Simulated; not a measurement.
# Cs2Pd3S4 at 2 levels of theory: results, times and hardware

The system is a periodic cell of composition Cs2Pd3S4. A run at the r²SCAN level (9 atoms, 5×5×5 k mesh) finished in 2.6 min, on 1 thread of an Intel Xeon Platinum 8488C (Sapphire Rapids), building on an earlier run. Every run below took under five minutes.

Starting cell: 9 atoms, edges of 7.680, 7.680 and 6.165 Å, angles of 102°, 102° and 131.8°, 25.94 Å³ per atom. Relaxation of cell and atoms, computed with an electronic-structure code. Settings: plane waves to 420 eV with PAW; a 4×4×4 k mesh; no spin polarisation. PBE took 33 s on 4 threads of an Intel Xeon at 2.7 GHz. Result: relaxed volume 28.09 Å³/atom, gap 1.40 eV.

Another cell: 9 atoms, edges of 6.248, 7.784 and 6.250 Å, angles of 78°, 118.8° and 78°, 27.01 Å³ per atom. Single point with forces, stress, bands on a path, DOS, Bader charges, populations and fields on a grid, computed with an electronic-structure code. Settings: plane waves to 500 eV with PAW; a 5×5×5 k mesh; no spin polarisation; started from an earlier run. r²SCAN took 2.6 min on 1 thread of an Intel Xeon Platinum 8488C (Sapphire Rapids). Result: gap 1.56 eV, pressure −0.4 GPa, largest force 0.268 eV/Å.

The r²SCAN run was launched with `dft run input.yaml --threads 1 --pin off --max-ram 2560MiB --backend cpu --events-out ev --progress --plain --runs-dir out`.

Times are wall-clock times, each measured once on a host shared with other jobs, which makes it rough. The times of the program are those of a development build of December 2026. Gaps are read on the k mesh, which can miss the band edges. Results belong to these settings; their convergence is not shown here.
